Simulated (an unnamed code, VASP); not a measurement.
# MoSb2: results and run times by method

The system is a crystal of composition MoSb2. A relaxation of cell and atoms at the r²SCAN level (6 atoms, 4×6×1 k mesh) finished in 9.2 min in the unnamed code, on 1 thread of a virtual AMD Turin (Zen 5).

Starting cell: 6 atoms, space group P2_1/m, edges of 6.365, 3.496 and 36.292 Å, angles of 90°, 90.1° and 90°, 134.59 Å³ per atom. Relaxation of cell and atoms, run with the unnamed code. Settings: plane waves to 500 eV with PAW; a 4×6×1 k mesh; no spin polarisation. r²SCAN took 9.2 min on 1 thread of a virtual AMD Turin (Zen 5). Result: relaxed volume 131.88 Å³/atom, no gap.

Another cell: 6 atoms, space group P2_1/m, edges of 6.722, 3.253 and 36.300 Å, angles of 90°, 89.2° and 90°, 132.29 Å³ per atom. Single point with forces, stress and fields on a grid, run with VASP 6.6.1. Settings: plane waves to 520 eV with PAW (Mo_sv, Sb); a 4×6×1 k mesh; no spin polarisation; PBE. Result: no gap, largest force 0.038 eV/Å.

A busy host probably lengthened the run of PBE.

The r²SCAN run was launched with `dft run input.yaml --threads 1 --pin off --max-ram 2560MiB --backend cpu --events-out ev --progress --plain --runs-dir out`.

Times are wall-clock times, each measured once on a host shared with other jobs, which makes it rough. The times of the unnamed code are those of a development build of December 2026. Results belong to these settings; their convergence is not shown here.
